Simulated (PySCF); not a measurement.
How long does PBE0 take for C6H10FP?

C6H10FP (SMILES C=CP=C(F)C(C)C) has 18 atoms, and is taken here as neutral and with spin multiplicity 1. An NMR calculation at the PBE0/IGLO-II level (249 basis functions) needed 42 s in PySCF, on 1 thread of an Arm Neoverse V1. Every run below took under a minute.

Neighbour distances: C–P 1.69 to 1.81 Å, C–F 1.36 Å, C–C 1.33 to 1.53 Å, C–H 1.08 to 1.10 Å. NMR calculations, computed with PySCF 2.14.0 (with in-house routines). Settings: density fitting. Each one ran with 1 thread of an Arm Neoverse V1.

Method     Basis                      Mean C shielding (ppm)  Mean H shielding (ppm)  HOMO–LUMO gap (eV)  Wall time  Notes
B97-D      pcseg-1 (166 functions)    93.4                    28.80                   3.28                26 s       continuum solvent, cyclohexane; also field gradients and a triplet excitation
CAM-B3LYP  6-31++G** (208 functions)  101.9                   28.77                   7.25                49 s
PBE0       IGLO-II (249 functions)    88.9                    29.02                   5.05                42 s

No ratio to B97-D/pcseg-1 is drawn for CAM-B3LYP/6-31++G** or PBE0/IGLO-II, since the runs differ in settings.

Times are wall-clock times, each measured once on a shared host, where other jobs can slow it. The results hold for the settings shown, and need not be converged.
